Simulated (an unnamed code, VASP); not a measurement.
ReMn at 2 levels of theory: results, times and hardware

The system is a crystal of composition ReMn. A relaxation of cell and atoms at the r²SCAN level (2 atoms, 14×14×14 k mesh) finished in 5.6 min in VASP, with 4 MPI ranks on an Intel Xeon Platinum 8559C (Emerald Rapids).

Starting cell: 2 atoms, space group Pm-3m, edges of 3.011 Å, angles of 90°, 13.65 Å³ per atom. Relaxation of cell and atoms, run with VASP 6.6.1. Further output: populations. Settings: plane waves to 660 eV with PAW (Mn_pv, Re); a 14×14×14 k mesh; spin-polarised. r²SCAN took 5.6 min with 4 MPI ranks on an Intel Xeon Platinum 8559C (Emerald Rapids). Result: relaxed volume 13.63 Å³/atom, no gap, net moment 2.11 μB.

The time of r²SCAN includes a first relaxation with PBE, which took 90 s.

Starting cell: 2 atoms, space group Pm-3m, edges of 3.041 Å, angles of 90°, 14.06 Å³ per atom. Relaxation of cell and atoms, computed with the unnamed code. Further output: populations. Settings: plane waves to 420 eV with PAW; a 6×6×6 k mesh; spin-polarised. PBE result: relaxed volume 13.38 Å³/atom, no gap, net moment 1.95 μB.

Each step of the r²SCAN run was launched with:
    mpirun -np 4 vasp_std > vasp.out

Times are wall-clock times, each measured once on a shared host, where other jobs can slow it. The unnamed code was a development build of December 2026. Results belong to these settings; their convergence is not shown here.
